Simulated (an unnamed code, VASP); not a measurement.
# PaAgSe2: results and run times by method

The system is a crystal of composition PaAgSe2. A relaxation at fixed volume at the r²SCAN+U level (4 atoms, 8×8×8 k mesh) took 5.0 min in the unnamed code, on 4 threads of an Arm Neoverse N1, building on an earlier run.

Starting cell: 4 atoms, space group R-3m, edges of 7.496 Å, angles of 31.4°, 25.30 Å³ per atom. Relaxation at fixed volume, computed with the unnamed code. Further output: populations. Settings: plane waves to 500 eV with PAW; an 8×8×8 k mesh; spin-polarised; started from an earlier run. r²SCAN+U (U = 4 eV on Pa) took 5.0 min on 4 threads of an Arm Neoverse N1. Result: no gap, net moment 1.70 μB.

The cell is the same as at the start above. Single point with forces, stress and populations, computed with VASP 6.6.1. Settings: plane waves to 500 eV with PAW (Ag, Pa, Se); a 6×6×6 k mesh; spin-polarised; PBE+U (U = 4 eV on Pa). Result: no gap, pressure 0.7 GPa, largest force 0.046 eV/Å, net moment 1.88 μB.

The r²SCAN+U run was launched with `dft run input.yaml --threads 4 --pin off --max-ram 6144MiB --backend cpu --events-out ev --progress --plain --runs-dir out`.

Times are wall-clock times, each measured once on a shared host, where other jobs can slow it. The unnamed code was a development build of December 2026, and later builds may differ in speed. With spin, its times can include a search for a lower state. The results hold for the settings shown, and need not be converged.
